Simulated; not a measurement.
# The cost of calculations on CH7BrSi2

CH7BrSi2 has 11 atoms, and is taken here as neutral and with spin multiplicity 1. A run at the r²SCAN-D4/def2-SVP level (117 basis functions) took 3.0 s, on 2 threads of an Arm Neoverse V1. Every run below took under ten seconds.

Neighbour distances: Si–Br 2.27 Å, Si–C 1.89 Å, Si–H 1.46 to 1.48 Å, C–H 1.09 Å. No bond of normal length joins CH6Si and SiHBr, which come within 2.92 Å. Single points, computed with an electronic-structure code. Each run used 2 threads of an Arm Neoverse V1.
- r²SCAN-D4 (def2-SVP, 117 functions; no search from other starts): 3.0 s; energy −3194.82021 hartree
- HF (STO-3G, 48 functions): 0.28 s; energy −3157.34078 hartree

No cost ratio is given, since the runs differ in settings.

The r²SCAN-D4/def2-SVP run was launched with `dft run input.yaml --threads 2 --pin off --max-ram 4350MiB --events-out events.jsonl --progress --plain --runs-dir runs`.

Each time is the wall time of a single run on a host shared with other jobs, which makes it rough. The program was a development build of December 2026, and later builds may differ in speed. Unless noted, its times include a search for a lower state from other starts. The results hold for the settings shown, and need not be converged.
